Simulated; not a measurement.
# C2H5AlB at 2 levels of theory: results, times and hardware

C2H5AlB has 9 atoms, and is taken here with a charge of +1 and with spin multiplicity 3, which need not be its ground state. A run at the PBE0/def2-TZVPD level (199 basis functions) took 38 s, on 2 threads of an Intel Xeon at 2.5 GHz (Skylake/Cascade Lake).

Neighbour distances: Al–C 2.26 Å, B–C 1.43 to 1.50 Å, C–H 1.10 to 1.11 Å. Single point, computed with an electronic-structure code. Settings: def2-TZVPD (199 functions); unrestricted. PBE0 took 38 s on 2 threads of an Intel Xeon at 2.5 GHz (Skylake/Cascade Lake). Result: energy −345.91224 hartree.

Another geometry was used too. Neighbour distances: Al–C 2.15 Å, B–C 1.44 to 1.49 Å, C–H 1.09 to 1.10 Å. Single point, run with an electronic-structure code. Settings: def2-SVP (85 functions); unrestricted; no search from other starts. r²SCAN-D4 took 23 s on 2 threads of an Intel Xeon at 2.5 GHz (Skylake/Cascade Lake). Result: energy −345.87168 hartree.

The PBE0/def2-TZVPD run was launched with `dft run input.yaml --threads 2 --pin off --max-ram 4350MiB --events-out events.jsonl --progress --plain --runs-dir runs`.

Times are wall-clock times, each measured once on a host shared with other jobs, which makes it rough. The times of the program are those of a development build of December 2026. Unless noted, its times include a search for a lower state from other starts. Results belong to these settings; their convergence is not shown here.
